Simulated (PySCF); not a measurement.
# CH2Cl2MgO at 2 levels of theory: results, times and hardware

CH2Cl2MgO has 7 atoms, and is taken here as neutral and with spin multiplicity 1. An NMR calculation at the PBE0/pcSseg-2 level (214 basis functions) took 21 s in PySCF, on 1 thread of an Arm Neoverse V2. Every run below took under a minute.

Neighbour distances: Mg–Cl 2.22 to 2.26 Å, Mg–O 2.08 Å, C–O 1.22 Å, C–H 1.11 Å. TDDFT calculation with polarisability, computed with PySCF 2.14.0 (with in-house routines). Settings: def2-SVPD (134 functions); density fitting. CAM-B3LYP (6 singlets and 2 triplets) took 11 s on 1 thread of an Arm Neoverse V2. Result: lowest singlet excitation 4.39 eV, HOMO–LUMO gap 7.38 eV.

The geometry is the same as above. NMR calculation with field gradients and a triplet excitation, run with PySCF 2.14.0 (with in-house routines). Settings: pcSseg-2 (214 functions); density fitting. PBE0 took 21 s on 1 thread of an Arm Neoverse V2. Result: mean C shielding −49.2 ppm, mean H shielding 21.14 ppm, HOMO–LUMO gap 4.77 eV.

Times are wall-clock times, each measured once on a host shared with other jobs, which makes it rough. Results belong to these settings; their convergence is not shown here.
